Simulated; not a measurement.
# What LDA and CCSD(T) cost for C2H4ClFOSi

C2H4ClFOSi has 10 atoms, and is taken here as neutral and with spin multiplicity 1. A run at the CCSD(T)/def2-TZVPP level (264 basis functions) finished in 6.8 min, on 4 threads of an Arm Neoverse N1.

Neighbour distances include: Si–Cl 2.04 Å, Si–O 1.67 Å, Si–C 1.86 to 2.26 Å, C–F 1.37 Å. Single points, run with an electronic-structure code. Hardware for each run: 4 threads of an Arm Neoverse N1.

| Method | Basis | Energy (hartree) | Correlation energy (hartree) | HOMO–LUMO gap (eV) | Dipole (D) | Wall time | Notes |
| --- | --- | --- | --- | --- | --- | --- | --- |
| LDA | def2-TZVPP (264 functions) | −999.06284 | – | 6.08 | – | 2.3 s |  |
| revPBE-D4 | def2-TZVPP (264 functions) | −1003.38784 | – | 6.28 | – | 3.9 s |  |
| B97M-V | def2-TZVPP (264 functions) | −1003.34441 | – | 6.89 | – | 18 s |  |
| r²SCAN-D4 | def2-TZVPP (264 functions) | −1003.41699 | – | 6.88 | 1.99 | 9.5 s | also forces |
| HF | def2-TZVPD (279 functions) | −1001.01359 | – | – | 2.27 | 9.0 s | also forces |
| BHLYP-D4 | def2-TZVPP (264 functions) | −1003.48215 | – | 10.74 | – | 7.0 s |  |
| HSE06-D4 | def2-TZVPP (264 functions) | −1003.03405 | – | 7.73 | – | 7.0 s |  |
| PBE0-D4 | def2-TZVPP (264 functions) | −1003.06040 | – | 8.51 | – | 6.5 s |  |
| B2PLYP | def2-TZVPP (264 functions) | −1003.17128 | – | – | – | 12 s | 14 frozen orbitals |
| MP2 | def2-TZVP (222 functions) | −1002.10860 | −1.09663 | – | – | 13 s | 14 frozen orbitals; also forces |
| RPA@PBE | def2-TZVPP (264 functions) | −1002.70604 | −1.76796 | – | – | 11 s | 14 frozen orbitals |
| CCSD(T) | def2-TZVPP (264 functions) | −1002.21101 | −1.19748 | – | – | 6.8 min | 14 frozen orbitals |

On like hardware and at like settings, B2PLYP/def2-TZVPP took about 5.0 times as long as LDA/def2-TZVPP, RPA@PBE/def2-TZVPP about 4.5 times and CCSD(T)/def2-TZVPP about 180 times. No ratio to LDA/def2-TZVPP is drawn for r²SCAN-D4/def2-TZVPP or MP2/def2-TZVP, since the runs differ in settings.

The CCSD(T)/def2-TZVPP run was launched with `dft run in.yaml --threads 4 --pin off --events-out ev --progress --plain --max-ram 10444MiB`.

Times are wall-clock times, each measured once on a shared host, where other jobs can slow it. The program was a development build of December 2026, and later builds may differ in speed. Unless noted, its times include a search for a lower state from other starts. The results hold for the settings shown, and need not be converged.
